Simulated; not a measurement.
# The cost of calculations on NaAsH

NaAsH has 3 atoms, and is taken here as neutral and with spin multiplicity 2. A run at the full CI/6-31G level (44 basis functions) needed 2.4 min, on 1 thread of an Arm Neoverse V1. Every run below took under five minutes.

Neighbour distances: As–H 1.54 Å. No bond of normal length joins AsH and Na, which come within 3.87 Å. Single points, computed with an electronic-structure code.

| Method | Basis | Energy (hartree) | Correlation energy (hartree) | Wall time | Hardware | Notes |
| --- | --- | --- | --- | --- | --- | --- |
| PBE | cc-pVDZ (50 functions) | −2398.21534 | – | 22 s | 1 thread, Arm Neoverse V1 | unrestricted |
| r²SCAN | cc-pVDZ (50 functions) | −2398.62844 | – | 50 s | 1 thread, Arm Neoverse V1 | unrestricted |
| HF | cc-pVDZ (50 functions) | −2396.58442 | – | 2.8 s | 1 thread, Arm Neoverse V1 | unrestricted |
| B3LYP | cc-pVDZ (50 functions) | −2398.72758 | – | 30 s | 1 thread, Arm Neoverse V1 | unrestricted |
| PBE0 | cc-pVDZ (50 functions) | −2398.29526 | – | 26 s | 1 thread, Arm Neoverse V1 | unrestricted |
| ωB97M-V | cc-pVDZ (50 functions) | −2398.51930 | – | 1.8 min | 1 thread, Arm Neoverse V1 | unrestricted |
| PBE-QIDH | cc-pVDZ (50 functions) | −2397.81961 | – | 15 s | 1 thread, Arm Neoverse V1 | 19 frozen orbitals; unrestricted |
| MP2 | def2-SVP (52 functions) | −2396.47534 | −0.20049 | 4.2 s | 1 thread, Arm Neoverse V1 | 10 frozen orbitals; unrestricted; also forces |
| RPA@PBE | cc-pVDZ (50 functions) | −2396.75014 | −0.20498 | 26 s | 1 thread, Arm Neoverse V1 | 19 frozen orbitals; unrestricted |
| FIC-NEVPT4(SD)(3,5) | 6-31G (44 functions) | −2396.29433 | – | 8.5 s | 1 thread, Arm Neoverse V1 | frozen core; restricted open-shell |
| CCSD(T) | cc-pVDZ (50 functions) | −2396.68265 | −0.09823 | 15 s | 1 thread, Arm Neoverse V1 | 19 frozen orbitals; unrestricted |
| CCSD(T) | cc-pVTZ (91 functions) | −2396.78456 | −0.12302 | 49 s | 1 thread, Arm Neoverse V2 | 19 frozen orbitals; unrestricted; also forces |
| CCSDT(Q) | 6-31G (44 functions) | −2396.29733 | −0.04579 | 12 s | 1 thread, Arm Neoverse V1 | 19 frozen orbitals; unrestricted |
| full CI | 6-31G (44 functions) | −2396.29555 | – | 2.4 min | 1 thread, Arm Neoverse V1 | 19 frozen orbitals; restricted open-shell |

No ratio to PBE/cc-pVDZ is drawn for the higher levels, because of different hardware or settings or searches for a lower state. ⟨S²⟩ of the unrestricted determinant reaches 1.77, against 0.75 for a pure spin state.

The full CI/6-31G run was launched with `dft run in.yaml --threads 1 --pin off --events-out ev --progress --plain --max-ram 2393MiB`.

Times are wall-clock times, each measured once on a host shared with other jobs, which makes it rough. The times of the program are those of a development build of December 2026. Unless noted, its times include a search for a lower state from other starts. Results belong to these settings; their convergence is not shown here.
